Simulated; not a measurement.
What PBE and CCSD(T) cost for CH5AlB2

CH5AlB2 has 9 atoms, and is taken here as neutral and with spin multiplicity 1. A run at the CCSD(T)/def2-TZVPP level (205 basis functions) took 43 s, on 2 threads of an Intel Xeon Platinum 8259CL (Cascade Lake).

Neighbour distances include: Al–C 1.96 Å, Al–B 2.04 to 2.31 Å, B–C 1.37 Å, B–B 1.70 Å. Single points, computed with an electronic-structure code. Settings: def2-TZVPP (205 functions). Each one ran with 2 threads of an Intel Xeon Platinum 8259CL (Cascade Lake).

Method     Energy (hartree)  Correlation energy (hartree)  HOMO–LUMO gap (eV)  Wall time  Notes
PBE-D4     −332.93611        –                             –                   3.0 s
r²SCAN-D4  −333.12600        –                             –                   4.2 s
B3LYP-D4   −333.25481        –                             –                   3.4 s
PBE0-D4    −332.97626        –                             5.82                3.3 s
ωB97M-V    −333.13930        –                             –                   11 s
CCSD(T)    −332.53929        −0.52528                      –                   43 s       8 frozen orbitals

At the same numerical settings on the same kind of machine, r²SCAN-D4 took about 1.4 times as long as PBE-D4, ωB97M-V about 3.5 times and CCSD(T) about 14 times.

The CCSD(T) run was launched with:
    dft run in.yaml --threads 2 --pin off --events-out ev --progress --plain --max-ram 4352MiB

Each time is the wall time of a single run on a shared host, where other jobs can slow it. The times of the program are those of a development build of December 2026. Unless noted, its times include a search for a lower state from other starts. The results hold for the settings shown, and need not be converged.
